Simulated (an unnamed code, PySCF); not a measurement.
# How long does PBE0 take for C3H9BO3?

C3H9BO3 has 16 atoms, and is taken here as neutral and with spin multiplicity 1.

Neighbour distances include: C–O 1.42 Å, B–O 1.36 to 1.37 Å, C–C 1.52 Å, O–H 0.96 Å. Single points, run with the unnamed code. Settings: def2-TZVPP. Hardware for each run: one NVIDIA H100 GPU and 4 threads of an AMD EPYC 7R13 (Zen 3).

| Method | Energy (hartree) | Dipole (D) | Wall time | Notes |
| --- | --- | --- | --- | --- |
| PBE-D4 | −370.14095 | 0.37 | 2.8 s | also forces |
| r²SCAN-D4 | −370.38390 | 0.38 | 4.2 s | also forces |
| B3LYP-D4 | −370.61137 | 0.41 | 3.3 s | also forces |
| PBE0-D4 | −370.16812 | 0.40 | 3.8 s | also forces |
| ωB97M-V | −370.43998 | 0.40 | 5.4 s | also forces |
| B2PLYP | −370.29966 | – | 3.8 s |  |
| MP2 | −369.77969 | – | 2.3 s |  |
| CCSD(T) | −369.87324 | – | 6.5 s |  |

No ratio to PBE-D4 is drawn for the higher levels, because of different settings or a GPU on a shared host.

Another geometry was used too. Neighbour distances include: C–O 1.43 Å, B–O 1.36 to 1.37 Å, C–C 1.51 Å, O–H 0.96 Å. Single points, run with the unnamed code. Settings: def2-TZVPP. Hardware for each run: 4 threads of an Intel Xeon 6975P-C (Granite Rapids).

| Method | Energy (hartree) | Correlation energy (hartree) | HOMO–LUMO gap (eV) | Wall time | Notes |
| --- | --- | --- | --- | --- | --- |
| LDA | −367.57196 | – | 6.71 | 1.4 s |  |
| RPA@PBE | −370.49353 | −2.11540 | – | 7.0 s | 7 frozen orbitals |

With matching settings and hardware, RPA@PBE took about 5.0 times as long as LDA.

Another geometry was used too. Neighbour distances include: C–O 1.42 Å, B–O 1.36 to 1.37 Å, C–C 1.53 Å, O–H 0.96 Å. TDDFT calculations with polarisability, computed with PySCF 2.14.0 (with in-house routines). Settings: density fitting. Each one ran with 1 thread of an AMD EPYC 7B13 (Zen 3).

| Method | Basis | Lowest singlet excitation (eV) | HOMO–LUMO gap (eV) | Notes |
| --- | --- | --- | --- | --- |
| BLYP | MINI (44 functions) | 9.01 | 8.17 | 6 singlets and 5 triplets; continuum solvent, acetone |
| PBE0 | def2-SVPD (221 functions) | 7.33 | 8.43 | 6 singlets and 2 triplets |

The RPA@PBE/def2-TZVPP run was launched with `dft run in.yaml --threads 4 --pin off --events-out ev --progress --plain --max-ram 11315MiB`.

Each time is the wall time of a single run on a shared host, where other jobs can slow it. Other jobs may have used the GPU too. The times of the unnamed code are those of a development build of December 2026. Unless noted, its times include a search for a lower state from other starts. Results belong to these settings; their convergence is not shown here.
